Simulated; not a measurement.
# Timings for C2HClF2Si: PBE, CCSD(T) and more

C2HClF2Si (SMILES C#C[Si](F)(F)Cl) has 7 atoms, and is taken here as neutral and with spin multiplicity 3, which need not be its ground state. A run at the CCSD(T)/def2-SVP level (97 basis functions) needed 3.3 min, on 1 thread of an Intel Xeon Platinum 8259CL (Cascade Lake). Every run below took under five minutes.

Neighbour distances include: Si–Cl 2.01 Å, Si–F 1.57 Å, Si–C 1.80 Å, C–C 1.20 Å. Single points, run with an electronic-structure code. Settings: unrestricted. Each one ran with 1 thread of an Intel Xeon Platinum 8259CL (Cascade Lake).
- PBE (def2-SVP, 97 functions): 1.9 min; energy −1025.03448 hartree
- revPBE (def2-SVP, 97 functions): 2.0 min; energy −1025.42107 hartree
- HF (def2-SVP, 97 functions): 48 s; energy −1023.13936 hartree
- B3LYP (6-31G*, 100 functions): 2.7 min; energy −1026.10987 hartree
- MP2 (def2-SVP, 97 functions; 14 frozen orbitals): 66 s; energy −1023.91467 hartree, correlation energy −0.77530 hartree
- CCSD(T) (def2-SVP, 97 functions; 14 frozen orbitals): 3.3 min; energy −1023.97949 hartree, correlation energy −0.84013 hartree

No ratio to PBE/def2-SVP is drawn for B3LYP/6-31G*, MP2/def2-SVP or CCSD(T)/def2-SVP, because of different settings or searches for a lower state. MP2/def2-SVP gives 92 % of the correlation energy of CCSD(T)/def2-SVP.

The CCSD(T)/def2-SVP run was launched with `dft run job.yaml --threads 1 --pin off --max-ram 2610MiB --events-out events.jsonl --progress --plain --runs-dir runs`.

Each time is the wall time of a single run on a shared host, where other jobs can slow it. The program was a development build of December 2026, and later builds may differ in speed. Unless noted, its times include a search for a lower state from other starts. Results belong to these settings; their convergence is not shown here.
